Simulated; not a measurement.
# What PBE and r²SCAN cost for NaBaPdH3

The system is a crystal of composition NaBaPdH3. A run at the r²SCAN level (12 atoms, 8×8×4 k mesh) took 97 s, on 1 thread of an Intel Xeon Platinum 8488C (Sapphire Rapids). Every run below took under five minutes.

Cell: 12 atoms, space group Cmc2_1, edges of 4.728, 4.728 and 9.665 Å, angles of 90°, 90° and 105.8°, 17.32 Å³ per atom. Single points with forces and stress, computed with an electronic-structure code. Settings: no spin polarisation. Each run used 1 thread of an Intel Xeon Platinum 8488C (Sapphire Rapids).
- PBE (plane waves to 420 eV with PAW; 6×6×2 mesh): 23 s; no gap, pressure 0.0 GPa, largest force 0.006 eV/Å
- r²SCAN (plane waves to 500 eV with PAW; 8×8×4 mesh): 97 s; no gap, pressure −0.8 GPa, largest force 0.123 eV/Å

No cost ratio is given, since the runs differ in settings.

The r²SCAN run was launched with `dft run input.yaml --threads 1 --pin off --max-ram 2560MiB --backend cpu --events-out ev --progress --plain --runs-dir out`.

Each time is the wall time of a single run on a shared host, where other jobs can slow it. The times of the program are those of a development build of December 2026. The results hold for the settings shown, and need not be converged.
